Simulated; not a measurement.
# How long does HSE06 take for Ga16PN15?

The system is a supercell of composition Ga16PN15 with a charge of +1 per cell. A run at the HSE06 level (32 atoms, 1×1×1 shifted k mesh) finished in 2.7 min, on 8 threads of an Arm Neoverse V1, building on an earlier run. Every run below took under five minutes.

Cell: 32 atoms, edges of 6.437, 6.437 and 10.487 Å, angles of 90°, 90° and 120°, 11.76 Å³ per atom. Single points with forces, computed with an electronic-structure code. Settings: a 1×1×1 shifted k mesh; spin-polarised; total moment held. Hardware for each run: 8 threads of an Arm Neoverse V1.
- PBE (plane waves to 550 eV with PAW (an earlier set)): 14 s; gap 0.18 eV, largest force 0.018 eV/Å, net moment 1.00 μB
- r²SCAN (plane waves to 500 eV with PAW (an earlier set)): 18 s; gap 0.32 eV, largest force 0.124 eV/Å, net moment 1.00 μB
- HSE06 (plane waves to 420 eV with PAW (an earlier set); started from an earlier run; also populations, field gradients and analysis of states): 2.7 min; gap 0.96 eV, largest force 0.522 eV/Å, net moment 1.00 μB

No ratio to PBE is drawn for r²SCAN or HSE06, since the runs differ in settings. At one k point in this cell, the results of HSE06 may be off.

The HSE06 run was launched with `dft run input.yaml --threads 8 --pin off --max-ram 19783MiB --backend cpu --events-out ev --progress --plain --runs-dir out`.

Each time is the wall time of a single run on a shared host, where other jobs can slow it. The program was a development build of December 2026, and later builds may differ in speed. With spin, its times can include a search for a lower state. Gaps lie between the cell's highest filled and lowest empty level on the k mesh. The 1×1×1 mesh is coarse, and a denser one would cost more. The results hold for the settings shown, and need not be converged.
